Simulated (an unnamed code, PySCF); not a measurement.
# The cost of calculations on HfI3F

HfI3F (SMILES [F][Hf]([I])([I])[I]) has 5 atoms, and is taken here as neutral and with spin multiplicity 1. A run at the CCSD(T)/def2-SVP level (124 basis functions) finished in 41 s in the unnamed code, on 4 threads of an Arm Neoverse V1.

Neighbour distances: Hf–I 2.69 Å, Hf–F 1.88 Å. Single points, computed with the unnamed code. Settings: core potential. Each one ran with 4 threads of an Arm Neoverse V1.

| Method | Basis | Energy (hartree) | Correlation energy (hartree) | HOMO–LUMO gap (eV) | Dipole (D) | Wall time | Notes |
| --- | --- | --- | --- | --- | --- | --- | --- |
| BLYP-D4 | def2-TZVPP (237 functions) | −1041.16313 | – | 3.70 | – | 3.1 s |  |
| revPBE-D4 | def2-TZVPP (237 functions) | −1041.48948 | – | 3.77 | – | 3.0 s |  |
| B97M-V | def2-TZVPP (237 functions) | −1041.26719 | – | 4.23 | – | 16 s |  |
| r²SCAN-D4 | def2-TZVPP (237 functions) | −1041.68164 | – | 4.18 | 0.41 | 8.0 s | also forces |
| CAM-B3LYP-D4 | def2-TZVPP (237 functions) | −1041.29061 | – | 7.69 | – | 6.5 s |  |
| HSE06-D4 | def2-TZVPP (237 functions) | −1041.27284 | – | 4.77 | – | 6.5 s |  |
| PBE0-D4 | def2-TZVPP (237 functions) | −1041.28236 | – | 5.51 | – | 6.0 s |  |
| B2PLYP | def2-TZVPP (237 functions) | −1040.69218 | – | – | – | 12 s | 13 frozen orbitals |
| MP2 | def2-TZVPP (237 functions) | −1039.32423 | −2.05722 | – | – | 7.0 s | 13 frozen orbitals |
| RPA@PBE | def2-TZVPP (237 functions) | −1039.84616 | −2.65562 | – | – | 12 s | 13 frozen orbitals |
| CCSD(T) | def2-SVP (124 functions) | −1037.88291 | −0.79618 | – | – | 41 s | 13 frozen orbitals |

On like hardware and at like settings, B2PLYP/def2-TZVPP took about 3.8 times as long as BLYP-D4/def2-TZVPP, MP2/def2-TZVPP about 2.3 times and RPA@PBE/def2-TZVPP about 3.9 times. No ratio to BLYP-D4/def2-TZVPP is drawn for r²SCAN-D4/def2-TZVPP or CCSD(T)/def2-SVP, since the runs differ in settings.

Another geometry was used too. Neighbour distances: Hf–I 2.69 Å, Hf–F 1.87 Å. Single points, computed with PySCF 2.14.0. Settings: density fitting; core potential. Hardware for each run: 2 threads of an Intel Xeon 6975P-C (Granite Rapids).

| Method | Basis | Energy (hartree) | Correlation energy (hartree) | HOMO–LUMO gap (eV) | Dipole (D) | Notes |
| --- | --- | --- | --- | --- | --- | --- |
| PBE-D4 | def2-TZVPP (237 functions) | −1041.24104 | – | 3.75 | 0.44 |  |
| r²SCAN-D4 | def2-TZVPP (237 functions) | −1041.68167 | – | 4.18 | 0.41 |  |
| PBE0-D4 | def2-TZVPP (237 functions) | −1041.28239 | – | 5.52 | 0.48 |  |
| B2PLYP | def2-TZVPP (237 functions) | −1040.69217 | – | – | – | 13 frozen orbitals |
| MP2 | def2-TZVPP (237 functions) | −1039.32408 | −2.05713 | – | – | 13 frozen orbitals |
| CCSD(T) | def2-SVP (124 functions) | −1037.88286 | −0.79627 | – | – | 13 frozen orbitals |

The CCSD(T)/def2-SVP (unnamed code) run was launched with `dft run in.yaml --threads 4 --pin off --events-out ev --progress --plain --max-ram 11315MiB`.

Each time is the wall time of a single run on a host shared with other jobs, which makes it rough. The times of the unnamed code are those of a development build of December 2026. Unless noted, its times include a search for a lower state from other starts. Results belong to these settings; their convergence is not shown here.
